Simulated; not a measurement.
# SnSi2H6O8Cl2 at 2 levels of theory: results, times and hardware

SnSi2H6O8Cl2 has 19 atoms, and is taken here with a charge of +1 and with spin multiplicity 2. A run at the ωB97X/def2-SVPD level (366 basis functions) needed 40 s, on one NVIDIA H100 GPU and 11 threads of an AMD EPYC 7R13 (Zen 3).

Neighbour distances: Sn–Cl 2.28 to 2.29 Å, Sn–O 1.93 Å, Si–O 1.62 to 1.65 Å, O–H 0.96 to 0.97 Å. Single points with forces, run with an electronic-structure code. Settings: core potential. Hardware for each run: one NVIDIA H100 GPU and 11 threads of an AMD EPYC 7R13 (Zen 3).
- PBE-D3(BJ)-ATM (def2-TZVP, 482 functions; unrestricted): 27 s; energy −2318.35077 hartree
- ωB97X (def2-SVPD, 366 functions; restricted open-shell): 40 s; energy −2318.21100 hartree

No ratio is drawn from the two times, since the runs differ in settings.

The ωB97X/def2-SVPD run was launched with `dft run in.yaml --threads 11 --pin off --events-out ev --progress --plain --max-ram 174080MiB --backend cuda --devices 0, --max-vram 75GiB`.

Each time is the wall time of a single run on a host shared with other jobs, which makes it rough. The program was a development build of December 2026, and later builds may differ in speed. Unless noted, its times include a search for a lower state from other starts. The results hold for the settings shown, and need not be converged.
